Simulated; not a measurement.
# Timings for C62As: r²SCAN and HSE06

The system is a supercell of composition C62As with a charge of −2 per cell. A run at the HSE06 level (63 atoms, 1×1×1 shifted k mesh) finished in 96 s, on 7 threads of an Arm Neoverse V2.

Cell: 63 atoms, edges of 7.108 Å, angles of 90°, 5.70 Å³ per atom. Single points with forces, populations and analysis of states, run with an electronic-structure code. Settings: a 1×1×1 shifted k mesh; spin-polarised; symmetry off. Each run used 7 threads of an Arm Neoverse V2.

| Method | Basis | Gap (eV) | Largest force (eV/Å) | Net moment (μB) | Wall time |
| --- | --- | --- | --- | --- | --- |
| r²SCAN | PAW, 500 eV | 0.40 | 0.176 | 1.00 | 25 s |
| HSE06 | PAW, 420 eV | – | 0.108 | – | 96 s |

No cost ratio is given, since the runs differ in settings. At one k point in this cell, the results of HSE06 may be off.

The HSE06 run was launched with `dft run in.yaml --threads 7 --pin off --max-ram 13300MiB --runs-dir r --events-out ev --progress --plain`.

Each time is the wall time of a single run on a host shared with other jobs, which makes it rough. The times of the program are those of a development build of December 2026. With spin, its times can include a search for a lower state. Gaps lie between the cell's highest filled and lowest empty level on the k mesh. The 1×1×1 mesh is coarse, and a denser one would cost more. Results belong to these settings; their convergence is not shown here.
